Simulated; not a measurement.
# Timings for C2HFGa: HF and r²SCAN

C2HFGa (SMILES F[C]1=[CH][Ga]1) has 5 atoms, and is taken here as neutral and with spin multiplicity 2. A run at the r²SCAN-D4/def2-SVP level (79 basis functions) took 4.8 s, on 1 thread of an Arm Neoverse V2. Every run below took under ten seconds.

Neighbour distances: Ga–C 2.27 Å, C–F 1.36 Å, C–C 1.28 Å, C–H 1.08 Å. Single points, run with an electronic-structure code. Settings: unrestricted. Hardware for each run: 1 thread of an Arm Neoverse V2.

| Method | Basis | Energy (hartree) | Wall time | Notes |
| --- | --- | --- | --- | --- |
| r²SCAN-D4 | def2-SVP (79 functions) | −2100.90518 | 4.8 s | no search from other starts |
| HF | STO-3G (34 functions) | −2074.27761 | 4.8 s |  |

No cost ratio is given, since the runs differ in settings. ⟨S²⟩ of the unrestricted determinant reaches 1.11, against 0.75 for a pure spin state.

The r²SCAN-D4/def2-SVP run was launched with `dft run input.yaml --threads 1 --pin off --max-ram 2610MiB --events-out events.jsonl --progress --plain --runs-dir runs`.

Each time is the wall time of a single run on a host shared with other jobs, which makes it rough. The times of the program are those of a development build of December 2026. Unless noted, its times include a search for a lower state from other starts. Results belong to these settings; their convergence is not shown here.
